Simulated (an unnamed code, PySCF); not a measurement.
# The cost of calculations on C6H4N2

C6H4N2 (SMILES N#Cc1cccnc1) has 12 atoms, and is taken here as neutral and with spin multiplicity 1. A run at the CCSD(T)/def2-TZVPP level (304 basis functions) took 5.5 s in the unnamed code, on one NVIDIA H100 GPU and 2 threads of an AMD EPYC 7R13 (Zen 3).

Neighbour distances: C–N 1.15 to 1.33 Å, C–C 1.38 to 1.42 Å, C–H 1.08 to 1.09 Å. Single points, run with the unnamed code. Hardware for each run: one NVIDIA H100 GPU and 2 threads of an AMD EPYC 7R13 (Zen 3).

| Method | Basis | Energy (hartree) | Correlation energy (hartree) | HOMO–LUMO gap (eV) | Dipole (D) | Wall time | Notes |
| --- | --- | --- | --- | --- | --- | --- | --- |
| LDA | def2-TZVPP (304 functions) | −337.65637 | – | 3.56 | – | 1.9 s |  |
| revPBE-D4 | def2-TZVPP (304 functions) | −340.60264 | – | 3.76 | – | 2.1 s |  |
| B97M-V | def2-TZVPP (304 functions) | −340.64981 | – | 4.49 | – | 2.8 s |  |
| r²SCAN-D4 | def2-TZVPP (304 functions) | −340.46068 | – | 4.19 | 4.00 | 2.7 s | also forces |
| HSE06-D4 | def2-TZVPP (304 functions) | −340.23830 | – | 5.39 | – | 2.3 s |  |
| LC-ωPBE | def2-TZVPP (304 functions) | −340.38918 | – | 10.80 | – | 2.7 s |  |
| PBE0-D4 | def2-TZVPP (304 functions) | −340.25688 | – | 6.17 | – | 2.2 s |  |
| B2PLYP | def2-TZVPP (304 functions) | −340.37569 | – | – | – | 2.8 s | 8 frozen orbitals |
| MP2 | def2-QZVPP (576 functions) | −339.94582 | −1.38378 | – | – | 3.9 s | 8 frozen orbitals |
| RPA@PBE | def2-TZVPP (304 functions) | −340.48592 | −2.00941 | – | – | 3.2 s | 8 frozen orbitals |
| CCSD(T) | def2-TZVPP (304 functions) | −339.93163 | −1.38312 | – | – | 5.5 s | 8 frozen orbitals |

No ratio to LDA/def2-TZVPP is drawn for the higher levels, because of different settings or a GPU on a shared host.

Neighbour distances: C–N 1.15 to 1.33 Å, C–C 1.38 to 1.42 Å, C–H 1.08 to 1.09 Å. NMR calculations, computed with PySCF 2.14.0 (with in-house routines). Settings: pcSseg-2 (344 functions); density fitting. Each one ran with 1 thread of an AMD EPYC 7R43 (Zen 3).

| Method | Mean C shielding (ppm) | Mean H shielding (ppm) | HOMO–LUMO gap (eV) |
| --- | --- | --- | --- |
| KT3 | 52.5 | 23.42 | 4.01 |
| ωB97X-D | 42.0 | 23.08 | 9.68 |

The CCSD(T)/def2-TZVPP run was launched with `dft run in.yaml --threads 2 --pin off --events-out ev --progress --plain --max-ram 22528MiB --backend cuda --devices 0, --max-vram 18GiB`.

Each time is the wall time of a single run on a host shared with other jobs, which makes it rough. Other jobs may have used the GPU too. The times of the unnamed code are those of a development build of December 2026. Unless noted, its times include a search for a lower state from other starts. The results hold for the settings shown, and need not be converged.
